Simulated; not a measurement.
# The cost of calculations on SiNH2OF

SiNH2OF (SMILES N[Si](=O)F) has 6 atoms, and is taken here as neutral and with spin multiplicity 1. A run at the CCSD(T)/def2-TZVPP level (163 basis functions) finished in 59 s, on 1 thread of an Arm Neoverse V1.

Neighbour distances at the start: Si–F 1.60 Å, Si–O 1.50 Å, Si–N 1.69 Å, N–H 1.00 to 1.01 Å. Geometry optimisations, computed with an electronic-structure code.
- r²SCAN-D4 (def2-SVP, 70 functions): 27 s on 1 thread of an Arm Neoverse V1; energy −520.20502 hartree, dipole 4.64 D
- BHLYP (def2-SVPD, 106 functions): 12 s on 2 threads of an Arm Neoverse V2; energy −520.25920 hartree, dipole 5.06 D

No cost ratio is given, since the runs differ in hardware and settings.

Another geometry was used too. Neighbour distances: Si–F 1.60 Å, Si–O 1.52 Å, Si–N 1.68 Å, N–H 1.01 Å. Single point, computed with an electronic-structure code. Settings: def2-TZVPP (163 functions). CCSD(T) (8 frozen orbitals) took 59 s on 1 thread of an Arm Neoverse V1. Result: energy −519.92430 hartree, correlation energy −0.84462 hartree.

The CCSD(T)/def2-TZVPP run was launched with `dft run input.yaml --threads 1 --pin off --max-ram 2610MiB --events-out events.jsonl --progress --plain --runs-dir runs`.

Each time is the wall time of a single run on a shared host, where other jobs can slow it. The times of the program are those of a development build of December 2026. Unless noted, its times include a search for a lower state from other starts. Results belong to these settings; their convergence is not shown here.
